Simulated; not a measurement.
TlGaBi2 at 2 levels of theory: results, times and hardware

The system is a crystal of composition TlGaBi2. A relaxation of cell and atoms at the r²SCAN level (4 atoms, 10×10×8 k mesh) needed 4.2 min, on 1 thread of an Intel Xeon 6975P-C (Granite Rapids).

Starting cell: 4 atoms, space group P-4m2, edges of 4.487, 4.487 and 6.398 Å, angles of 90°, 32.20 Å³ per atom. Relaxation of cell and atoms, computed with an electronic-structure code. Settings: plane waves to 500 eV with PAW; a 10×10×8 k mesh; no spin polarisation. r²SCAN took 4.2 min on 1 thread of an Intel Xeon 6975P-C (Granite Rapids). Result: relaxed volume 36.43 Å³/atom, no gap.

Starting cell: 4 atoms, space group P-4m2, edges of 4.477, 4.477 and 6.378 Å, angles of 90°, 31.96 Å³ per atom. Relaxation of cell and atoms, run with an electronic-structure code. Settings: plane waves to 420 eV with PAW; a 10×10×8 k mesh; no spin polarisation. PBEsol took 3.4 min on 1 thread of an Intel Xeon Platinum 8375C (Ice Lake). Result: relaxed volume 35.85 Å³/atom, no gap.

The r²SCAN run was launched with:
    dft run input.yaml --threads 1 --pin off --max-ram 2560MiB --backend cpu --events-out ev --progress --plain --runs-dir out

Each time is the wall time of a single run on a shared host, where other jobs can slow it. The program was a development build of December 2026, and later builds may differ in speed. The results hold for the settings shown, and need not be converged.
